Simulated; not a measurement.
# C4H7FSi2 at 2 levels of theory: results, times and hardware

C4H7FSi2 (SMILES FC1=C[SiH2]C=C1[SiH3]) has 14 atoms, and is taken here as neutral and with spin multiplicity 1. A run at the r²SCAN-D4/def2-SVP level (141 basis functions) took 3.6 s, on 2 threads of an Arm Neoverse V2. Every run below took under ten seconds.

Neighbour distances include: Si–C 1.88 to 1.89 Å, C–F 1.35 Å, C–C 1.33 to 1.46 Å, Si–H 1.46 Å. Single points, computed with an electronic-structure code. Each run used 2 threads of an Arm Neoverse V2.

| Method | Basis | Energy (hartree) | HOMO–LUMO gap (eV) | Wall time | Notes |
| --- | --- | --- | --- | --- | --- |
| r²SCAN-D4 | def2-SVP (141 functions) | −834.85687 | 3.48 | 3.6 s | no search from other starts |
| HF | STO-3G (50 functions) | −822.90923 | – | 0.30 s |  |

No ratio is drawn from the two times, since the runs differ in settings.

The r²SCAN-D4/def2-SVP run was launched with `dft run input.yaml --threads 2 --pin off --max-ram 5220MiB --events-out events.jsonl --progress --plain --runs-dir runs`.

Each time is the wall time of a single run on a shared host, where other jobs can slow it. The program was a development build of December 2026, and later builds may differ in speed. Unless noted, its times include a search for a lower state from other starts. Results belong to these settings; their convergence is not shown here.
